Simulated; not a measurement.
# CH4FNO at 2 levels of theory: results, times and hardware

CH4FNO (SMILES N[C]([OH2+])F) has 8 atoms, and is taken here with a charge of +1 and with spin multiplicity 2. A run at the r²SCAN-D4/def2-SVP level (76 basis functions) needed 3.3 s, on 1 thread of an Arm Neoverse V2. Every run below took under ten seconds.

Neighbour distances include: C–F 1.33 Å, C–O 1.50 Å, C–N 1.35 Å, O–H 0.99 Å. Single points, run with an electronic-structure code. Settings: unrestricted. Each run used 1 thread of an Arm Neoverse V2.
- r²SCAN-D4 (def2-SVP, 76 functions; no search from other starts): 3.3 s; energy −269.62839 hartree
- HF (STO-3G, 24 functions): 0.16 s; energy −265.08558 hartree

No cost ratio is given, since the runs differ in settings.

The r²SCAN-D4/def2-SVP run was launched with `dft run input.yaml --threads 1 --pin off --max-ram 2610MiB --events-out events.jsonl --progress --plain --runs-dir runs`.

Each time is the wall time of a single run on a shared host, where other jobs can slow it. The program was a development build of December 2026, and later builds may differ in speed. Unless noted, its times include a search for a lower state from other starts. Results belong to these settings; their convergence is not shown here.
